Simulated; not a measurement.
What r²SCAN and CCSD(T) cost for CH3BNaSe

CH3BNaSe has 7 atoms, and is taken here with a charge of −1 and with spin multiplicity 1. A run at the CCSD(T)/def2-SVPD level (123 basis functions) needed 27 s, on 2 threads of an Arm Neoverse V1. Every run below took under a minute.

Neighbour distances include: B–Se 1.83 Å, Na–C 2.64 Å, Na–B 2.95 Å, B–C 1.44 Å. Single points, computed with an electronic-structure code. Each run used 2 threads of an Arm Neoverse V1.

Method   Basis                        Energy (hartree)  Correlation energy (hartree)  HOMO–LUMO gap (eV)  Wall time  Notes
PBE0     def2-TZVPD (193 functions)   −2628.20860       –                             3.90                7.8 s      also forces
MP2      def2-TZVPPD (217 functions)  −2626.78396       −0.73395                      –                   6.0 s      12 frozen orbitals
CCSD(T)  def2-SVPD (123 functions)    −2626.17573       −0.54636                      –                   27 s       12 frozen orbitals

No ratio to PBE0/def2-TZVPD is drawn for MP2/def2-TZVPPD or CCSD(T)/def2-SVPD, since the runs differ in settings.

Another geometry was used too. Neighbour distances include: B–Se 1.80 Å, Na–C 2.73 Å, Na–B 2.78 Å, B–C 1.40 Å. Single point, computed with an electronic-structure code. Settings: def2-SVPD (123 functions); no search from other starts. r²SCAN-D4 took 3.3 s on 2 threads of an Arm Neoverse V1. Result: energy −2628.17519 hartree.

The CCSD(T)/def2-SVPD run was launched with:
    dft run input.yaml --threads 2 --pin off --max-ram 4350MiB --events-out events.jsonl --progress --plain --runs-dir runs

Times are wall-clock times, each measured once on a host shared with other jobs, which makes it rough. The times of the program are those of a development build of December 2026. Unless noted, its times include a search for a lower state from other starts. The results hold for the settings shown, and need not be converged.
